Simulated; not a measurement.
C3H12OSi2: results and run times by method

C3H12OSi2 (SMILES CC[SiH](C)O[SiH3]) has 18 atoms, and is taken here as neutral and with spin multiplicity 3, which need not be its ground state. A run at the PBE0/def2-SVPD level (227 basis functions) needed 34 s, on 4 threads of an Arm Neoverse V1. Every run below took under a minute.

Neighbour distances include: Si–O 1.65 to 1.67 Å, Si–C 1.87 to 1.88 Å, C–C 1.53 Å, Si–H 1.49 to 1.50 Å. Single point, run with an electronic-structure code. Settings: def2-SVPD (227 functions); unrestricted. PBE0 took 34 s on 4 threads of an Arm Neoverse V1. Result: energy −774.80703 hartree.

Another geometry was used too. Neighbour distances include: Si–O 1.62 to 1.63 Å, Si–C 1.90 to 1.91 Å, C–C 1.52 Å, Si–H 1.46 to 1.47 Å. Single point, computed with an electronic-structure code. Settings: def2-SVP (152 functions); unrestricted; no search from other starts. r²SCAN-D4 took 5.4 s on 4 threads of an Arm Neoverse V1. Result: energy −775.09355 hartree.

The PBE0/def2-SVPD run was launched with:
    dft run input.yaml --threads 4 --pin off --max-ram 7830MiB --events-out events.jsonl --progress --plain --runs-dir runs

Each time is the wall time of a single run on a host shared with other jobs, which makes it rough. The program was a development build of December 2026, and later builds may differ in speed. Unless noted, its times include a search for a lower state from other starts. Results belong to these settings; their convergence is not shown here.
